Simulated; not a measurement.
C2H4OS: results and run times by method

C2H4OS (SMILES SC1CO1) has 8 atoms, and is taken here as neutral and with spin multiplicity 1. A run at the CCSD(T)/def2-TZVPP level (191 basis functions) took 60 s, on 2 threads of an Arm Neoverse V1. Every run below took under five minutes.

Neighbour distances include: C–S 1.78 Å, C–O 1.41 to 1.43 Å, C–C 1.46 Å, S–H 1.34 Å. Single points, computed with an electronic-structure code. Each run used 2 threads of an Arm Neoverse V1.

Method     Basis                       Energy (hartree)  Correlation energy (hartree)  HOMO–LUMO gap (eV)  Dipole (D)  Wall time  Notes
LDA        def2-TZVPP (191 functions)  −549.42296        –                             5.10                –           1.1 s
revPBE-D4  def2-TZVPP (191 functions)  −551.96102        –                             5.19                –           1.9 s
B97M-V     def2-TZVPP (191 functions)  −551.93473        –                             5.73                –           10 s
r²SCAN-D4  def2-TZVPP (191 functions)  −551.94684        –                             5.74                1.89        5.5 s      also forces
HSE06-D4   def2-TZVPP (191 functions)  −551.73354        –                             6.62                –           2.8 s
LC-ωPBE    def2-TZVPP (191 functions)  −551.84963        –                             12.49               –           2.5 s
PBE0-D4    def2-TZVPP (191 functions)  −551.74914        –                             7.40                –           2.8 s
PBE-QIDH   def2-TZVPP (191 functions)  −551.63394        –                             –                   –           4.9 s      8 frozen orbitals
MP2        def2-QZVPP (361 functions)  −551.29153        −0.79969                      –                   –           17 s       8 frozen orbitals
RPA@PBE    def2-TZVPP (191 functions)  −551.62591        −1.19930                      –                   –           4.6 s      8 frozen orbitals
CCSD(T)    def2-TZVPP (191 functions)  −551.28230        −0.80894                      –                   –           60 s       8 frozen orbitals

On like hardware and at like settings, PBE-QIDH/def2-TZVPP took about 4.2 times as long as LDA/def2-TZVPP, RPA@PBE/def2-TZVPP about 4.0 times and CCSD(T)/def2-TZVPP about 52 times. No ratio to LDA/def2-TZVPP is drawn for r²SCAN-D4/def2-TZVPP or MP2/def2-QZVPP, since the runs differ in settings.

The CCSD(T)/def2-TZVPP run was launched with:
    dft run in.yaml --threads 2 --pin off --events-out ev --progress --plain --max-ram 4352MiB

Each time is the wall time of a single run on a host shared with other jobs, which makes it rough. The times of the program are those of a development build of December 2026. Unless noted, its times include a search for a lower state from other starts. Results belong to these settings; their convergence is not shown here.
